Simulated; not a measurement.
C3H4Al at 6 levels of theory: results, times and hardware

C3H4Al (SMILES C=C=[C+][AlH2]) has 8 atoms, and is taken here with a charge of +1 and with spin multiplicity 1. A run at the CCSD(T)/def2-TZVPP level (191 basis functions) took 39 s, on 2 threads of an Arm Neoverse V1. Every run below took under a minute.

Neighbour distances: Al–C 1.98 Å, C–C 1.25 to 1.33 Å, Al–H 1.57 Å, C–H 1.09 Å. Single points, computed with an electronic-structure code. Settings: def2-TZVPP (191 functions). Hardware for each run: 2 threads of an Arm Neoverse V1.

Method     Energy (hartree)  Correlation energy (hartree)  HOMO–LUMO gap (eV)  Wall time  Notes
PBE-D4     −358.50560        –                             –                   1.9 s
r²SCAN-D4  −358.69581        –                             –                   3.7 s
B3LYP-D4   −358.83618        –                             –                   2.2 s
PBE0-D4    −358.53165        –                             3.58                2.5 s
ωB97M-V    −358.72417        –                             –                   8.0 s
CCSD(T)    −358.09567        −0.55932                      –                   39 s       8 frozen orbitals

With matching settings and hardware, r²SCAN-D4 took about 1.9 times as long as PBE-D4, ωB97M-V about 4.1 times and CCSD(T) about 20 times.

Neighbour distances at the start: Al–C 2.02 Å, C–C 1.25 to 1.33 Å, Al–H 1.57 Å, C–H 1.08 Å. Geometry optimisations, computed with an electronic-structure code.

Method     Basis                      Energy (hartree)  Wall time  Hardware                          Notes
r²SCAN-D4  def2-SVP (80 functions)    −358.47895        25 s       2 threads, AMD EPYC 7R43 (Zen 3)  unrestricted
PBE0-D4    def2-TZVP (154 functions)  −358.53070        27 s       2 threads, Arm Neoverse V1

No cost ratio is given, since the runs differ in hardware and settings.

The CCSD(T)/def2-TZVPP run was launched with:
    dft run in.yaml --threads 2 --pin off --events-out ev --progress --plain --max-ram 4352MiB

Each time is the wall time of a single run on a shared host, where other jobs can slow it. The program was a development build of December 2026, and later builds may differ in speed. Unless noted, its times include a search for a lower state from other starts. The results hold for the settings shown, and need not be converged.
